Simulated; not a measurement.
# Sn2SiH2Cl: results and run times by method

Sn2SiH2Cl has 6 atoms, and is taken here with a charge of −1 and with spin multiplicity 3, which need not be its ground state. A run at the r²SCAN-D4/def2-SVPD level (131 basis functions) finished in 5.1 s, on 2 threads of an Intel Xeon 6975P-C (Granite Rapids).

Neighbour distances: Sn–Cl 2.44 Å, Sn–Si 2.57 to 2.68 Å. No bond of normal length joins Sn2SiCl, H and H, which come within 2.34 Å. Single points, run with an electronic-structure code. Settings: unrestricted. Hardware for each run: 2 threads of an Intel Xeon 6975P-C (Granite Rapids).

| Method | Basis | Energy (hartree) | Wall time | Notes |
| --- | --- | --- | --- | --- |
| r²SCAN-D4 | def2-SVPD (131 functions) | −1179.39663 | 5.1 s | no search from other starts; core potential |
| HF | STO-3G (74 functions) | −12667.66304 | 11 s |  |

No ratio is drawn from the two times, since the runs differ in settings. ⟨S²⟩ of the unrestricted determinant reaches 2.37, against 2.00 for a pure spin state.

The r²SCAN-D4/def2-SVPD run was launched with `dft run input.yaml --threads 2 --pin off --max-ram 4350MiB --events-out events.jsonl --progress --plain --runs-dir runs`.

Times are wall-clock times, each measured once on a shared host, where other jobs can slow it. The times of the program are those of a development build of December 2026. Unless noted, its times include a search for a lower state from other starts. Results belong to these settings; their convergence is not shown here.
